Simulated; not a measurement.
# AgSnH2O at 3 levels of theory: results, times and hardware

AgSnH2O (SMILES [OH][SnH][Ag]) has 5 atoms, and is taken here as neutral and with spin multiplicity 2. A run at the CCSD(T)/def2-SVP level (81 basis functions) needed 2.1 min, on 1 thread of an AMD EPYC (Zen 3). Every run below took under five minutes.

Neighbour distances: Ag–Sn 2.72 Å, Sn–O 2.02 Å, Sn–H 1.78 Å, O–H 0.97 Å. Single points, computed with an electronic-structure code. Settings: unrestricted; core potential. Each one ran with 1 thread of an AMD EPYC (Zen 3).
- PBE0 (def2-TZVPD, 154 functions; also forces): 28 s; energy −437.68602 hartree, dipole 2.41 D
- MP2 (def2-TZVPP, 165 functions; 5 frozen orbitals): 34 s; energy −436.77230 hartree, correlation energy −1.22828 hartree
- CCSD(T) (def2-SVP, 81 functions; 5 frozen orbitals): 2.1 min; energy −436.04686 hartree, correlation energy −0.64799 hartree

No ratio to PBE0/def2-TZVPD is drawn for MP2/def2-TZVPP or CCSD(T)/def2-SVP, since the runs differ in settings.

The CCSD(T)/def2-SVP run was launched with `dft run input.yaml --threads 1 --pin off --max-ram 2610MiB --events-out events.jsonl --progress --plain --runs-dir runs`.

Times are wall-clock times, each measured once on a host shared with other jobs, which makes it rough. The program was a development build of December 2026, and later builds may differ in speed. Unless noted, its times include a search for a lower state from other starts. Results belong to these settings; their convergence is not shown here.
